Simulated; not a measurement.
# The cost of calculations on C2H5AlF2

C2H5AlF2 (SMILES [CH3][Al]([F])[CH2]F) has 10 atoms, and is taken here as neutral and with spin multiplicity 1. A run at the CCSD(T)/def2-TZVPP level (236 basis functions) needed 90 s, on 4 threads of an Arm Neoverse V2. Every run below took under five minutes.

Neighbour distances: Al–F 1.66 Å, Al–C 1.93 to 1.98 Å, C–F 1.40 Å, C–H 1.09 to 1.10 Å. Single points, computed with an electronic-structure code. Each run used 4 threads of an Arm Neoverse V2.

| Method | Basis | Energy (hartree) | Correlation energy (hartree) | HOMO–LUMO gap (eV) | Dipole (D) | Wall time | Notes |
| --- | --- | --- | --- | --- | --- | --- | --- |
| PBE-D4 | def2-TZVPP (236 functions) | −521.10698 | – | 5.06 | 0.41 | 1.6 s | also forces |
| r²SCAN-D4 | def2-TZVPP (236 functions) | −521.38384 | – | 5.71 | 0.39 | 3.2 s | also forces |
| B3LYP-D4 | def2-TZVPP (236 functions) | −521.58176 | – | 6.80 | 0.36 | 2.9 s | also forces |
| PBE0-D4 | def2-TZVPP (236 functions) | −521.14072 | – | 7.27 | – | 1.9 s |  |
| ωB97X-V | def2-TZVPP (236 functions) | −521.41055 | – | 11.56 | – | 5.5 s |  |
| B2PLYP | def2-TZVPP (236 functions) | −521.24673 | – | – | – | 3.2 s | 9 frozen orbitals |
| MP2 | def2-QZVPP (448 functions) | −520.66802 | −1.00209 | – | – | 12 s | 9 frozen orbitals |
| CCSD(T) | def2-TZVPP (236 functions) | −520.63149 | −0.98595 | – | – | 90 s | 9 frozen orbitals |

With matching settings and hardware, r²SCAN-D4/def2-TZVPP took about 1.9 times as long as PBE-D4/def2-TZVPP, and B3LYP-D4/def2-TZVPP about 1.8 times. No ratio to PBE-D4/def2-TZVPP is drawn for the other higher levels, since the runs differ in settings.

The CCSD(T)/def2-TZVPP run was launched with `dft run in.yaml --threads 4 --pin off --events-out ev --progress --plain --max-ram 10444MiB`.

Each time is the wall time of a single run on a host shared with other jobs, which makes it rough. The times of the program are those of a development build of December 2026. Unless noted, its times include a search for a lower state from other starts. Results belong to these settings; their convergence is not shown here.
